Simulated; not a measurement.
C4H8N2: results and run times by method

C4H8N2 (SMILES C#CN(C)CN) has 14 atoms, and is taken here as neutral and with spin multiplicity 1. A run at the CCSD(T)/def2-TZVPP level (298 basis functions) finished in 16 min, on 4 threads of an Arm Neoverse V2.

Neighbour distances: C–N 1.34 to 1.48 Å, C–C 1.21 Å, N–H 1.01 Å, C–H 1.06 to 1.10 Å. Single points, computed with an electronic-structure code. Hardware for each run: 4 threads of an Arm Neoverse V2.

Method     Basis                       Energy (hartree)  Correlation energy (hartree)  HOMO–LUMO gap (eV)  Dipole (D)  Wall time  Notes
PBE-D4     def2-TZVPP (298 functions)  −266.42494        –                             5.08                1.10        3.0 s      also forces
r²SCAN-D4  def2-TZVPP (298 functions)  −266.60020        –                             5.63                1.12        5.5 s      also forces
B3LYP-D4   def2-TZVPP (298 functions)  −266.78300        –                             6.63                1.10        5.5 s      also forces
PBE0-D4    def2-TZVPP (298 functions)  −266.44598        –                             7.16                –           3.3 s
ωB97X-V    def2-TZVPP (298 functions)  −266.67657        –                             11.30               –           8.5 s
B2PLYP     def2-TZVPP (298 functions)  −266.52917        –                             –                   –           7.5 s      6 frozen orbitals
MP2        def2-QZVPP (582 functions)  −266.19672        −1.14253                      –                   –           36 s       6 frozen orbitals
CCSD(T)    def2-TZVPP (298 functions)  −266.19987        −1.15780                      –                   –           16 min     6 frozen orbitals

At the same numerical settings on the same kind of machine, r²SCAN-D4/def2-TZVPP took about 1.8 times as long as PBE-D4/def2-TZVPP, and B3LYP-D4/def2-TZVPP about 1.8 times. No ratio to PBE-D4/def2-TZVPP is drawn for the other higher levels, since the runs differ in settings.

The CCSD(T)/def2-TZVPP run was launched with:
    dft run in.yaml --threads 4 --pin off --events-out ev --progress --plain --max-ram 10444MiB

Each time is the wall time of a single run on a shared host, where other jobs can slow it. The times of the program are those of a development build of December 2026. Unless noted, its times include a search for a lower state from other starts. Results belong to these settings; their convergence is not shown here.
